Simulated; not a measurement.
# The cost of calculations on Li6Al2

Li6Al2 has 8 atoms, and is taken here with a charge of −1 and with spin multiplicity 2. A run at the PBE0-D4/def2-TZVPD level (188 basis functions) took 8.0 s, on 4 threads of an Intel Xeon 6975P-C (Granite Rapids), building on an earlier run. Every run below took under a minute.

Neighbour distances: Al–Al 2.68 Å, Li–Al 2.64 to 2.72 Å, Li–Li 2.79 to 3.00 Å. Single points, run with an electronic-structure code. Settings: def2-TZVPD (188 functions); unrestricted; no search from other starts; started from an earlier run. Each run used 4 threads of an Intel Xeon 6975P-C (Granite Rapids).
- PBE-D4: 6.0 s; energy −529.65362 hartree
- r²SCAN-D4: 13 s; energy −529.96255 hartree
- PBE0-D4: 8.0 s; energy −529.71150 hartree

No ratio to PBE-D4 is drawn for r²SCAN-D4 or PBE0-D4, because of a start from an earlier run. The highest filled level lies above zero in at least one run, where the extra charge is then held only by the finite basis. ⟨S²⟩ of the unrestricted determinant reaches 1.33, against 0.75 for a pure spin state.

The PBE0-D4 run was launched with `dft run in.yaml --threads 4 --pin off --events-out ev --progress --plain --max-ram 3916MiB`.

Each time is the wall time of a single run on a host shared with other jobs, which makes it rough. The program was a development build of December 2026, and later builds may differ in speed. The results hold for the settings shown, and need not be converged.
